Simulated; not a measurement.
# How long does CCSD(T) take for C3H3BrO2?

C3H3BrO2 (SMILES C=C(Br)C(=O)O) has 9 atoms, and is taken here as neutral and with spin multiplicity 1. A run at the CCSD(T)/def2-SVP level (117 basis functions) finished in 19 s, on 2 threads of an Intel Xeon at 2.7 GHz.

Neighbour distances include: C–Br 1.89 Å, C–O 1.21 to 1.35 Å, C–C 1.34 to 1.50 Å, O–H 0.97 Å. Single points, run with an electronic-structure code. Hardware for each run: 2 threads of an Intel Xeon at 2.7 GHz.

| Method | Basis | Energy (hartree) | Correlation energy (hartree) | Wall time | Notes |
| --- | --- | --- | --- | --- | --- |
| MP2 | def2-TZVPP (245 functions) | −2838.80290 | −1.21210 | 9.0 s | 14 frozen orbitals |
| CCSD(T) | def2-SVP (117 functions) | −2838.00211 | −1.04074 | 19 s | 14 frozen orbitals |

No cost ratio is given, since the runs differ in settings.

Another geometry was used too. Neighbour distances include: C–Br 1.89 Å, C–O 1.20 to 1.34 Å, C–C 1.33 to 1.49 Å, O–H 0.97 Å. Single point, computed with an electronic-structure code. Settings: def2-SVP (117 functions); no search from other starts. r²SCAN-D4 took 1.9 s on 2 threads of an Intel Xeon at 2.7 GHz. Result: energy −2840.05952 hartree.

The CCSD(T)/def2-SVP run was launched with `dft run input.yaml --threads 2 --pin off --max-ram 4350MiB --events-out events.jsonl --progress --plain --runs-dir runs`.

Each time is the wall time of a single run on a host shared with other jobs, which makes it rough. The times of the program are those of a development build of December 2026. Unless noted, its times include a search for a lower state from other starts. The results hold for the settings shown, and need not be converged.
